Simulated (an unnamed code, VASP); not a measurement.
# NbSbO4: results and run times by method

The system is a periodic cell of composition NbSbO4. A run at the r²SCAN level (24 atoms, 4×4×2 k mesh) took 11 min in VASP, with 4 MPI ranks on an Intel Xeon Platinum 8488C (Sapphire Rapids).

Starting cell: 24 atoms, space group Pna2_1, edges of 5.557, 4.932 and 11.795 Å, angles of 90°, 13.47 Å³ per atom. Relaxation of the atoms, run with the unnamed code. Further output: populations, fields on a grid and field gradients. Settings: plane waves to 420 eV with PAW; a 4×4×2 k mesh; no spin polarisation; PBE. Result: gap 2.71 eV.

Cell: 24 atoms, space group Pna2_1, edges of 5.557, 4.932 and 11.795 Å, angles of 90°, 13.47 Å³ per atom. Single points with forces, stress and field gradients, run with VASP 6.6.1. Settings: plane waves to 580 eV with PAW (Nb_sv, O, Sb); a 4×4×2 k mesh; no spin polarisation.

| Method | Gap (eV) | Pressure (GPa) | Largest force (eV/Å) | Wall time | Hardware |
| --- | --- | --- | --- | --- | --- |
| r²SCAN | 2.97 | −1.4 | 0.533 | 11 min | 4 MPI ranks, Intel Xeon Platinum 8488C (Sapphire Rapids) |
| r²SCAN | 2.97 | −1.4 | 0.533 | 5.3 min | 1 × NVIDIA H100 + 4 MPI ranks, AMD EPYC 7R13 (Zen 3) |

No cost ratio is given, since the runs differ in hardware. The forces show that the atoms are well away from equilibrium. The times of r²SCAN (CPU) and r²SCAN (GPU) include a first step with PBE, which took 3.6 min and 2.5 min.

Each step of the r²SCAN (CPU) run was launched with `mpirun -np 4 vasp_std > vasp.out`.

Times are wall-clock times, each measured once on a shared host, where other jobs can slow it. Other jobs may have used the GPU too. Gaps are read on the k mesh, which can miss the band edges. Results belong to these settings; their convergence is not shown here.
